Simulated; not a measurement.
# Timings for Ga4O6: PBE, PBE0 and more

Ga4O6 has 10 atoms, and is taken here as neutral and with spin multiplicity 1. A run at the PBE0-D4/def2-TZVP level (378 basis functions) needed 26 s, on 4 threads of an Arm Neoverse V2, building on an earlier run.

Neighbour distances: Ga–Ga 2.64 to 2.75 Å, Ga–O 1.68 to 2.23 Å, O–O 1.45 Å. Single points, computed with an electronic-structure code. Settings: def2-TZVP (378 functions); no search from other starts; started from an earlier run. Hardware for each run: 4 threads of an Arm Neoverse V2.
- PBE-D4 (also forces): 9.5 s; energy −8149.45675 hartree, HOMO–LUMO gap 1.04 eV, dipole 5.91 D
- r²SCAN-D4: 18 s; energy −8150.79101 hartree, HOMO–LUMO gap 1.36 eV
- PBE0-D4: 26 s; energy −8149.54383 hartree, HOMO–LUMO gap 3.08 eV

No ratio to PBE-D4 is drawn for r²SCAN-D4 or PBE0-D4, since the runs differ in settings.

The PBE0-D4 run was launched with `dft run in.yaml --threads 4 --pin off --events-out ev --progress --plain --max-ram 6963MiB`.

Each time is the wall time of a single run on a host shared with other jobs, which makes it rough. The program was a development build of December 2026, and later builds may differ in speed. Results belong to these settings; their convergence is not shown here.
